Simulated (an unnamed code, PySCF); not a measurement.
# The cost of calculations on C4H3Cl2F

C4H3Cl2F (SMILES FC1(Cl)C=C1CCl) has 10 atoms, and is taken here as neutral and with spin multiplicity 1. A run at the CCSD(T)/def2-SVP level (121 basis functions) took 19 s in the unnamed code, on 2 threads of an Intel Xeon at 2.7 GHz.

Neighbour distances: C–Cl 1.80 Å, C–F 1.37 Å, C–C 1.32 to 1.47 Å, C–H 1.09 to 1.10 Å. Single points, run with the unnamed code. Each run used 2 threads of an Intel Xeon at 2.7 GHz.

| Method | Basis | Energy (hartree) | Correlation energy (hartree) | Wall time | Notes |
| --- | --- | --- | --- | --- | --- |
| MP2 | def2-TZVPP (281 functions) | −1172.94317 | −1.25734 | 11 s | 15 frozen orbitals |
| CCSD(T) | def2-SVP (121 functions) | −1172.12620 | −1.05623 | 19 s | 15 frozen orbitals |

No ratio is drawn from the two times, since the runs differ in settings.

Another geometry was used too. Neighbour distances: C–Cl 1.77 to 1.79 Å, C–F 1.37 Å, C–C 1.32 to 1.48 Å, C–H 1.06 to 1.09 Å. TDDFT calculation with polarisability, run with PySCF 2.14.0 (with in-house routines). Settings: def2-SVPD (181 functions); density fitting; PBE0 (6 singlets and 2 triplets). Result: lowest singlet excitation 5.82 eV, HOMO–LUMO gap 7.39 eV.

Neighbour distances: C–Cl 1.77 to 1.79 Å, C–F 1.37 Å, C–C 1.32 to 1.48 Å, C–H 1.06 to 1.09 Å. Single point, run with the unnamed code. Settings: def2-SVP (121 functions); no search from other starts. r²SCAN-D4 took 2.4 s on 2 threads of an Intel Xeon at 2.7 GHz. Result: energy −1173.71422 hartree.

The CCSD(T)/def2-SVP run was launched with `dft run input.yaml --threads 2 --pin off --max-ram 4350MiB --events-out events.jsonl --progress --plain --runs-dir runs`.

Times are wall-clock times, each measured once on a host shared with other jobs, which makes it rough. The times of the unnamed code are those of a development build of December 2026. Unless noted, its times include a search for a lower state from other starts. Results belong to these settings; their convergence is not shown here.
